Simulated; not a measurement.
What HF and r²SCAN cost for C4H5ClF2

C4H5ClF2 (SMILES FC=C(CF)CCl) has 12 atoms, and is taken here as neutral and with spin multiplicity 1. A run at the r²SCAN-D4/def2-SVP level (127 basis functions) finished in 2.5 s, on 2 threads of an Intel Xeon at 2.7 GHz. Every run below took under ten seconds.

Neighbour distances: C–Cl 1.78 Å, C–F 1.34 to 1.37 Å, C–C 1.32 to 1.51 Å, C–H 1.08 to 1.10 Å. Single points, run with an electronic-structure code. Each run used 2 threads of an Intel Xeon at 2.7 GHz.

Method     Basis                     Energy (hartree)  Wall time  Notes
r²SCAN-D4  def2-SVP (127 functions)  −814.66113        2.5 s      no search from other starts
HF         STO-3G (44 functions)     −803.14068        0.40 s

No ratio is drawn from the two times, since the runs differ in settings.

The r²SCAN-D4/def2-SVP run was launched with:
    dft run input.yaml --threads 2 --pin off --max-ram 4350MiB --events-out events.jsonl --progress --plain --runs-dir runs

Times are wall-clock times, each measured once on a shared host, where other jobs can slow it. The times of the program are those of a development build of December 2026. Unless noted, its times include a search for a lower state from other starts. The results hold for the settings shown, and need not be converged.
